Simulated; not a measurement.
# How long does HSE06 take for C4Br2O4Ru?

C4Br2O4Ru has 11 atoms, and is taken here with a charge of −1 and with spin multiplicity 2. A run at the HSE06-D4/def2-TZVP level (384 basis functions) finished in 12 s, on one NVIDIA H100 GPU and 2 threads of an AMD EPYC 7R13 (Zen 3), building on an earlier run. Every run below took under a minute.

Neighbour distances: Ru–Br 2.57 Å, Ru–C 1.90 to 1.96 Å, C–O 1.15 Å. Single points, computed with an electronic-structure code. Settings: def2-TZVP (384 functions); unrestricted; no search from other starts; core potential. Hardware for each run: one NVIDIA H100 GPU and 2 threads of an AMD EPYC 7R13 (Zen 3).
- LDA (started from an earlier run): 8.5 s; energy −5686.26939 hartree
- PBE-D4 (started from an earlier run): 7.5 s; energy −5695.80412 hartree
- r²SCAN-D4 (started from an earlier run): 11 s; energy −5696.79958 hartree
- HSE06-D4 (started from an earlier run): 12 s; energy −5695.87383 hartree
- PBE0-D4: 20 s; energy −5695.88549 hartree
- r²SCAN0-D4 (started from an earlier run): 11 s; energy −5696.63230 hartree

No ratio to PBE-D4 is drawn for the higher levels, because of different settings or a start from an earlier run. The highest filled level lies above zero in at least one run, where the extra charge is then held only by the finite basis.

The HSE06-D4 run was launched with `dft run in.yaml --threads 2 --pin off --events-out ev --progress --plain --max-ram 22528MiB --backend cuda --devices 0, --max-vram 18GiB`.

Times are wall-clock times, each measured once on a shared host, where other jobs can slow it. Other jobs may have used the GPU too. The times of the program are those of a development build of December 2026. The results hold for the settings shown, and need not be converged.
